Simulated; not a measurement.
# Mo3N3: results and run times by method

Mo3N3 has 6 atoms, and is taken here with a charge of +1 and with spin multiplicity 1. A run at the PBE0-D4/def2-TZVP level (213 basis functions) needed 23 s, on 4 threads of an Arm Neoverse V1. Every run below took under a minute.

Neighbour distances: Mo–Mo 2.68 to 3.03 Å, Mo–N 1.82 to 1.87 Å. Single points, computed with an electronic-structure code. Settings: def2-TZVP (213 functions); no search from other starts; core potential. Each one ran with 4 threads of an Arm Neoverse V1.

| Method | Energy (hartree) | HOMO–LUMO gap (eV) | Wall time | Notes |
| --- | --- | --- | --- | --- |
| PBE-D4 | −368.60031 | 0.04 | 7.0 s | started from an earlier run |
| r²SCAN-D4 | −368.65853 | 0.13 | 39 s | started from an earlier run |
| PBE0-D4 | −368.39056 | 1.81 | 23 s |  |

No ratio to PBE-D4 is drawn for r²SCAN-D4 or PBE0-D4, because of different settings or a start from an earlier run.

The PBE0-D4 run was launched with `dft run in.yaml --threads 4 --pin off --events-out ev --progress --plain --max-ram 4787MiB`.

Each time is the wall time of a single run on a host shared with other jobs, which makes it rough. The times of the program are those of a development build of December 2026. The results hold for the settings shown, and need not be converged.
